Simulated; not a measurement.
# GaPHS at 12 levels of theory: results, times and hardware

GaPHS has 4 atoms, and is taken here as neutral and with spin multiplicity 2. A run at the CCSDT(Q)/cc-pVDZ level (68 basis functions) took 2.4 min, on 1 thread of an Arm Neoverse V1. Every run below took under five minutes.

Neighbour distances: Ga–P 2.46 Å, P–S 2.08 Å, S–H 1.35 Å. Single points, computed with an electronic-structure code. Settings: cc-pVDZ (68 functions). Each one ran with 1 thread of an Arm Neoverse V1.

| Method | Energy (hartree) | Correlation energy (hartree) | Wall time | Notes |
| --- | --- | --- | --- | --- |
| LDA | −2659.29434 | – | 7.5 s | unrestricted |
| PBE | −2664.34458 | – | 14 s | unrestricted |
| r²SCAN | −2664.89210 | – | 20 s | unrestricted |
| HF | −2662.07225 | – | 8.5 s | unrestricted |
| B3LYP | −2665.04700 | – | 6.0 s | unrestricted |
| PBE0 | −2664.44159 | – | 6.5 s | unrestricted |
| ωB97M-V | −2664.81583 | – | 32 s | unrestricted |
| B2PLYP | −2664.27043 | – | 9.5 s | 24 frozen orbitals; unrestricted |
| MP2 | −2662.34476 | −0.27676 | 14 s | 24 frozen orbitals; restricted open-shell; also forces |
| RPA@PBE | −2662.52774 | −0.49684 | 24 s | 24 frozen orbitals; unrestricted |
| CCSD(T) | −2662.39742 | −0.32517 | 42 s | 24 frozen orbitals; unrestricted |
| CCSDT(Q) | −2662.39981 | −0.32756 | 2.4 min | 24 frozen orbitals; unrestricted |

No ratio to PBE is drawn for the higher levels, because of different settings or searches for a lower state. CCSDT(Q) lies 2.39 millihartree below CCSD(T).

The CCSDT(Q) run was launched with `dft run in.yaml --threads 1 --pin off --events-out ev --progress --plain --max-ram 2393MiB`.

Times are wall-clock times, each measured once on a shared host, where other jobs can slow it. The program was a development build of December 2026, and later builds may differ in speed. Unless noted, its times include a search for a lower state from other starts. The results hold for the settings shown, and need not be converged.
